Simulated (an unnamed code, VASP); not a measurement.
# Sr2Cr3As2O2 at 2 levels of theory: results, times and hardware

The system is a crystal of composition Sr2Cr3As2O2. A relaxation of cell and atoms at the r²SCAN level (18 atoms, 6×6×4 k mesh) took 7.2 min in the unnamed code, on 8 threads of an Intel Xeon Platinum 8488C (Sapphire Rapids), building on an earlier run.

Starting cell: 18 atoms, space group I4/mmm, edges of 9.802, 9.802 and 8.123 Å, angles of 102°, 102° and 23.9°, 17.18 Å³ per atom. Relaxation of cell and atoms, computed with the unnamed code. Further output: populations. Settings: plane waves to 500 eV with PAW; a 6×6×4 k mesh; spin-polarised; started from an earlier run. r²SCAN took 7.2 min on 8 threads of an Intel Xeon Platinum 8488C (Sapphire Rapids). Result: relaxed volume 17.31 Å³/atom, no gap.

Another cell: 18 atoms, space group I4/mmm, edges of 4.055, 4.055 and 18.836 Å, angles of 90°, 17.21 Å³ per atom. Single point with forces, stress and populations, run with VASP 6.6.1. Settings: plane waves to 600 eV with PAW (As, Cr_pv, O, Sr_sv); a 6×6×1 k mesh; spin-polarised; PBE. Result: no gap, pressure 0.0 GPa, largest force 0.042 eV/Å, net moment 16.47 μB.

The r²SCAN run was launched with `dft run input.yaml --threads 8 --pin off --max-ram 22528MiB --backend cpu --events-out ev --progress --plain --runs-dir out`.

Times are wall-clock times, each measured once on a host shared with other jobs, which makes it rough. The unnamed code was a development build of December 2026, and later builds may differ in speed. With spin, its times can include a search for a lower state. Results belong to these settings; their convergence is not shown here.
